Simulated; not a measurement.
# Timings for C3H2FMg: HF and r²SCAN

C3H2FMg (SMILES [CH]C#[C][MgH-][F]) has 7 atoms, and is taken here with a charge of −1 and with spin multiplicity 1. A run at the r²SCAN-D4/def2-SVPD level (120 basis functions) took 0.64 s, on 2 threads of an AMD EPYC 9B45 (Zen 5). Every run below took under ten seconds.

Neighbour distances include: Mg–F 1.77 Å, Mg–C 2.12 Å, C–C 1.26 to 1.33 Å, Mg–H 1.63 Å. Single points, computed with an electronic-structure code. Each one ran with 2 threads of an AMD EPYC 9B45 (Zen 5).

| Method | Basis | Energy (hartree) | Wall time | Notes |
| --- | --- | --- | --- | --- |
| r²SCAN-D4 | def2-SVPD (120 functions) | −415.02029 | 0.64 s | no search from other starts |
| HF | STO-3G (31 functions) | −408.20997 | 0.08 s |  |

No ratio is drawn from the two times, since the runs differ in settings.

The r²SCAN-D4/def2-SVPD run was launched with `dft run input.yaml --threads 2 --pin off --max-ram 4350MiB --events-out events.jsonl --progress --plain --runs-dir runs`.

Each time is the wall time of a single run on a host shared with other jobs, which makes it rough. The program was a development build of December 2026, and later builds may differ in speed. Unless noted, its times include a search for a lower state from other starts. Results belong to these settings; their convergence is not shown here.
